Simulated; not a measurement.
# C2H12GeSi2 at 3 levels of theory: results, times and hardware

C2H12GeSi2 (SMILES C[SiH]([SiH3])[CH2][GeH3]) has 17 atoms, and is taken here as neutral and with spin multiplicity 1. A run at the CCSD(T)/def2-SVP level (156 basis functions) needed 3.0 min, on 2 threads of an AMD EPYC (Zen 3).

Neighbour distances include: Ge–C 1.96 Å, Si–Si 2.35 Å, Si–C 1.88 to 1.89 Å, Ge–H 1.54 Å. Single points, run with an electronic-structure code. Each run used 2 threads of an AMD EPYC (Zen 3).

| Method | Basis | Energy (hartree) | Correlation energy (hartree) | Wall time | Notes |
| --- | --- | --- | --- | --- | --- |
| MP2 | def2-TZVPP (362 functions) | −2736.89187 | −0.87973 | 70 s | 21 frozen orbitals |
| CCSD(T) | def2-SVP (156 functions) | −2736.29040 | −0.83515 | 3.0 min | 21 frozen orbitals |

No ratio is drawn from the two times, since the runs differ in settings.

Another geometry was used too. Neighbour distances include: Ge–C 1.96 Å, Si–Si 2.32 Å, Si–C 1.91 Å, Ge–H 1.50 Å. Single point, run with an electronic-structure code. Settings: def2-SVP (156 functions); no search from other starts. r²SCAN-D4 took 11 s on 2 threads of an AMD EPYC (Zen 3). Result: energy −2738.80500 hartree, HOMO–LUMO gap 7.00 eV.

The CCSD(T)/def2-SVP run was launched with `dft run input.yaml --threads 2 --pin off --max-ram 5220MiB --events-out events.jsonl --progress --plain --runs-dir runs`.

Each time is the wall time of a single run on a host shared with other jobs, which makes it rough. The times of the program are those of a development build of December 2026. Unless noted, its times include a search for a lower state from other starts. Results belong to these settings; their convergence is not shown here.
